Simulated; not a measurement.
# The cost of calculations on CH8N2OSi

CH8N2OSi (SMILES CO[SiH](N)N) has 13 atoms, and is taken here as neutral and with spin multiplicity 3, which need not be its ground state. A run at the B2PLYP/aug-cc-pVDZ level (191 basis functions) took 45 s, on 4 threads of an Intel Xeon 6975P-C (Granite Rapids). Every run below took under a minute.

Neighbour distances include: Si–O 1.65 Å, Si–N 1.70 to 1.71 Å, C–O 1.40 Å, Si–H 1.49 Å. Single points with forces, run with an electronic-structure code. Settings: unrestricted. Each one ran with 4 threads of an Intel Xeon 6975P-C (Granite Rapids).
- ωB97 (aug-pcseg-2, 418 functions): 49 s; energy −517.07331 hartree, dipole 6.28 D
- B2PLYP (aug-cc-pVDZ, 191 functions; 9 frozen orbitals; no search from other starts): 45 s; energy −516.69630 hartree

No ratio is drawn from the two times, since the runs differ in settings.

The B2PLYP/aug-cc-pVDZ run was launched with `dft run in.yaml --threads 4 --pin off --events-out ev --progress --plain --max-ram 10444MiB`.

Each time is the wall time of a single run on a host shared with other jobs, which makes it rough. The times of the program are those of a development build of December 2026. Unless noted, its times include a search for a lower state from other starts. Results belong to these settings; their convergence is not shown here.
